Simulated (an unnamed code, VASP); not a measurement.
# The cost of calculations on SnGeTe2

The system is a crystal of composition SnGeTe2. A run at the G₀W₀@PBE level (4 atoms, 4×4×4 k mesh) finished in 24 min in the unnamed code, on 2 threads of an Intel Xeon at 2.5 GHz (Skylake/Cascade Lake).

Cell: 4 atoms, space group R-3m, edges of 7.579 Å, angles of 33.5°, 29.44 Å³ per atom. Single points, computed with the unnamed code. Settings: no spin polarisation.

| Method | Basis | k mesh | Gap (eV) | Pressure (GPa) | Largest force (eV/Å) | Wall time | Hardware | Notes |
| --- | --- | --- | --- | --- | --- | --- | --- | --- |
| PBE | PAW, 420 eV | 8×8×8 | 0.23 | 0.8 | 0.033 | 8.4 s | 2 threads, Arm Neoverse V1 | also forces, stress and bands on a path |
| r²SCAN | PAW, 500 eV | 6×6×6 | 0.25 | 0.0 | 0.001 | 9.6 s | 4 threads, Arm Neoverse N1 | also forces and stress |
| HSE06 | PAW, 420 eV | 4×4×4 | 0.49 | −0.2 | 0.062 | 1.7 min | 4 threads, Arm Neoverse V1 | also forces, stress and bands on a path |
| G₀W₀@PBE | PAW, 420 eV | 4×4×4 | 0.34 | – | – | 24 min | 2 threads, Intel Xeon at 2.5 GHz (Skylake/Cascade Lake) | 443 empty bands; screening to 140 eV; contour deformation |

No ratio to PBE is drawn for r²SCAN, HSE06 or G₀W₀@PBE, since the runs differ in hardware and settings. The 0.34 eV of G₀W₀@PBE is a quasiparticle gap; its starting point has 0.23 eV.

Starting cell: 4 atoms, space group R-3m, edges of 7.626 Å, angles of 33.4°, 29.97 Å³ per atom. Relaxation of cell and atoms, computed with VASP 6.6.1. Settings: plane waves to 550 eV with PAW (Ge_d, Sn_d, Te); a 6×6×6 k mesh; no spin polarisation; r²SCAN. Result: relaxed volume 29.42 Å³/atom, gap 0.24 eV.

The G₀W₀@PBE run was launched with `dft run input.yaml --threads 2 --pin off --max-ram 3686MiB --backend cpu --events-out ev --progress --plain --runs-dir out`.

Times are wall-clock times, each measured once on a shared host, where other jobs can slow it. The times of the unnamed code are those of a development build of December 2026. Gaps are read on the k mesh, which can miss the band edges. The results hold for the settings shown, and need not be converged.
